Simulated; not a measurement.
# The cost of calculations on C5H5FP2

C5H5FP2 (SMILES Cc1cpcc(F)p1) has 13 atoms, and is taken here as neutral and with spin multiplicity 1. A run at the CCSD(T)/def2-SVP level (145 basis functions) finished in 31 s, on 4 threads of an Arm Neoverse V1. Every run below took under a minute.

Neighbour distances: C–P 1.74 to 1.76 Å, C–F 1.35 Å, C–C 1.38 to 1.52 Å, C–H 1.10 Å. Single points, computed with an electronic-structure code. Hardware for each run: 4 threads of an Arm Neoverse V1.

| Method | Basis | Energy (hartree) | Correlation energy (hartree) | Wall time | Notes |
| --- | --- | --- | --- | --- | --- |
| MP2 | def2-TZVPP (340 functions) | −974.59350 | −1.34123 | 13 s | 16 frozen orbitals |
| CCSD(T) | def2-SVP (145 functions) | −973.85090 | −1.17300 | 31 s | 16 frozen orbitals |

No ratio is drawn from the two times, since the runs differ in settings.

Another geometry was used too. Neighbour distances: C–P 1.74 to 1.75 Å, C–F 1.36 Å, C–C 1.37 to 1.50 Å, C–H 1.08 to 1.09 Å. Single point, computed with an electronic-structure code. Settings: def2-SVP (145 functions); no search from other starts. r²SCAN-D4 took 2.2 s on 4 threads of an Arm Neoverse V1. Result: energy −975.42478 hartree.

The CCSD(T)/def2-SVP run was launched with `dft run input.yaml --threads 4 --pin off --max-ram 7830MiB --events-out events.jsonl --progress --plain --runs-dir runs`.

Each time is the wall time of a single run on a shared host, where other jobs can slow it. The program was a development build of December 2026, and later builds may differ in speed. Unless noted, its times include a search for a lower state from other starts. Results belong to these settings; their convergence is not shown here.
